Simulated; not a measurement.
# The cost of calculations on C2H4O

C2H4O has 7 atoms, and is taken here with a charge of +1 and with spin multiplicity 2. A run at the r²SCAN-D4/def2-SVP level (62 basis functions) finished in 3.9 s, on 1 thread of an Intel Xeon at 2.5 GHz (Skylake/Cascade Lake). Every run below took under ten seconds.

Neighbour distances: C–O 1.11 Å, C–H 1.10 Å. No bond of normal length joins CH4 and CO, which come within 2.33 Å. Single points, computed with an electronic-structure code. Settings: unrestricted. Each run used 1 thread of an Intel Xeon at 2.5 GHz (Skylake/Cascade Lake).

| Method | Basis | Energy (hartree) | Wall time | Notes |
| --- | --- | --- | --- | --- |
| r²SCAN-D4 | def2-SVP (62 functions) | −153.16817 | 3.9 s | no search from other starts |
| HF | STO-3G (19 functions) | −150.52032 | 0.45 s |  |

No ratio is drawn from the two times, since the runs differ in settings. ⟨S²⟩ of the unrestricted determinant reaches 1.07, against 0.75 for a pure spin state.

The r²SCAN-D4/def2-SVP run was launched with `dft run input.yaml --threads 1 --pin off --max-ram 2610MiB --events-out events.jsonl --progress --plain --runs-dir runs`.

Each time is the wall time of a single run on a host shared with other jobs, which makes it rough. The times of the program are those of a development build of December 2026. Unless noted, its times include a search for a lower state from other starts. The results hold for the settings shown, and need not be converged.
